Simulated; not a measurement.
# Timings for CH7ClOSi2: wPBEh and r²SCANh

CH7ClOSi2 has 12 atoms, and is taken here with a charge of −1 and with spin multiplicity 2. A run at the r²SCANh/def2-mTZVP level (130 basis functions) took 12 s, on 4 threads of an Arm Neoverse V1. Every run below took under a minute.

Neighbour distances include: Si–Cl 2.08 Å, Si–Si 2.35 Å, Si–O 1.65 Å, Si–C 1.86 Å. Single point, run with an electronic-structure code. Settings: def2-SVPD (174 functions); restricted open-shell. wPBEh took 13 s on 4 threads of an Arm Neoverse V1. Result: energy −1155.94064 hartree.

Another geometry was used too. Neighbour distances include: Si–Cl 1.96 Å, Si–Si 2.38 Å, Si–O 1.59 Å, Si–C 1.87 Å. The geometry need not be a minimum. Single point with forces, run with an electronic-structure code. Settings: def2-mTZVP (130 functions); restricted open-shell. r²SCANh took 12 s on 4 threads of an Arm Neoverse V1. Result: energy −1156.66113 hartree.

The r²SCANh/def2-mTZVP run was launched with `dft run in.yaml --threads 4 --pin off --events-out ev --progress --plain --max-ram 10444MiB`.

Times are wall-clock times, each measured once on a shared host, where other jobs can slow it. The program was a development build of December 2026, and later builds may differ in speed. Unless noted, its times include a search for a lower state from other starts. Results belong to these settings; their convergence is not shown here.
